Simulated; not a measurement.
# What HF and r²SCAN cost for Al2SnH2O

Al2SnH2O (SMILES [AlH][O][Al][SnH]) has 6 atoms, and is taken here as neutral and with spin multiplicity 3, which need not be its ground state. A run at the r²SCAN-D4/def2-SVP level (86 basis functions) took 5.4 s, on 1 thread of an Arm Neoverse V1. Every run below took under ten seconds.

Neighbour distances: Al–Sn 2.51 Å, Al–O 1.69 to 1.70 Å, Sn–H 1.81 Å, Al–H 1.59 Å. Single points, computed with an electronic-structure code. Settings: unrestricted. Each run used 1 thread of an Arm Neoverse V1.

| Method | Basis | Energy (hartree) | Wall time | Notes |
| --- | --- | --- | --- | --- |
| r²SCAN-D4 | def2-SVP (86 functions) | −775.39427 | 5.4 s | no search from other starts; core potential |
| HF | STO-3G (52 functions) | −6516.26002 | 2.5 s |  |

No ratio is drawn from the two times, since the runs differ in settings.

The r²SCAN-D4/def2-SVP run was launched with `dft run input.yaml --threads 1 --pin off --max-ram 2610MiB --events-out events.jsonl --progress --plain --runs-dir runs`.

Each time is the wall time of a single run on a host shared with other jobs, which makes it rough. The times of the program are those of a development build of December 2026. Unless noted, its times include a search for a lower state from other starts. Results belong to these settings; their convergence is not shown here.
